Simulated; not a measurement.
# CHAlN at 2 levels of theory: results, times and hardware

CHAlN has 4 atoms, and is taken here with a charge of −1 and with spin multiplicity 1. A run at the CCSD(T)/def2-TZVPPD level (139 basis functions) needed 13 s, on 1 thread of an Arm Neoverse V1.

Neighbour distances: Al–N 1.98 Å, C–N 1.18 Å, Al–H 1.68 Å. Single points, computed with an electronic-structure code. Each one ran with 1 thread of an Arm Neoverse V1.
- PBE0 (def2-TZVPD, 126 functions; also forces): 2.5 s; energy −335.70644 hartree, HOMO–LUMO gap 3.22 eV
- CCSD(T) (def2-TZVPPD, 139 functions; 7 frozen orbitals): 13 s; energy −335.31842 hartree, correlation energy −0.45295 hartree

No ratio is drawn from the two times, since the runs differ in settings.

The CCSD(T)/def2-TZVPPD run was launched with `dft run input.yaml --threads 1 --pin off --max-ram 2610MiB --events-out events.jsonl --progress --plain --runs-dir runs`.

Times are wall-clock times, each measured once on a shared host, where other jobs can slow it. The times of the program are those of a development build of December 2026. Unless noted, its times include a search for a lower state from other starts. Results belong to these settings; their convergence is not shown here.
